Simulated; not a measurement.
# How long does HSE06 take for Ga16AsP15?

The system is a periodic cell of composition Ga16AsP15. A run at the HSE06+SOC level (128 atoms, 1×1×1 k mesh) took 24 min, on one NVIDIA GB200 GPU and 8 threads of an Arm Neoverse V2.

Cell: 128 atoms, space group P1, edges of 15.420 Å, angles of 60°, 20.25 Å³ per atom. Single point with forces, populations and analysis of states, computed with an electronic-structure code. Settings: plane waves to 420 eV with PAW; a 1×1×1 k mesh; noncollinear spin. HSE06+SOC took 24 min on one NVIDIA GB200 GPU and 8 threads of an Arm Neoverse V2. Result: gap 2.17 eV, largest force 0.071 eV/Å.

Starting cell: 128 atoms, space group P1, edges of 15.420 Å, angles of 60°, 20.25 Å³ per atom. Its atoms' positions may differ from those above. Relaxation of the atoms and part of the cell, run with an electronic-structure code. Further output: populations. Settings: plane waves to 420 eV with PAW; a 1×1×1 shifted k mesh; no spin polarisation. PBEsol took 6.0 s on one NVIDIA GB200 GPU and 8 threads of an Arm Neoverse V2. Result: relaxed volume 20.25 Å³/atom, gap 1.87 eV.

The HSE06+SOC run was launched with `dft run in.yaml --threads 8 --pin off --max-ram 118750MiB --runs-dir r --events-out ev --progress --plain --backend cuda --devices 0, --max-vram 170GiB`.

Times are wall-clock times, each measured once on a shared host, where other jobs can slow it. Other jobs may have used the GPU too. The times of the program are those of a development build of December 2026. With spin, its times can include a search for a lower state. Gaps are read on the k mesh, which can miss the band edges. The results hold for the settings shown, and need not be converged.
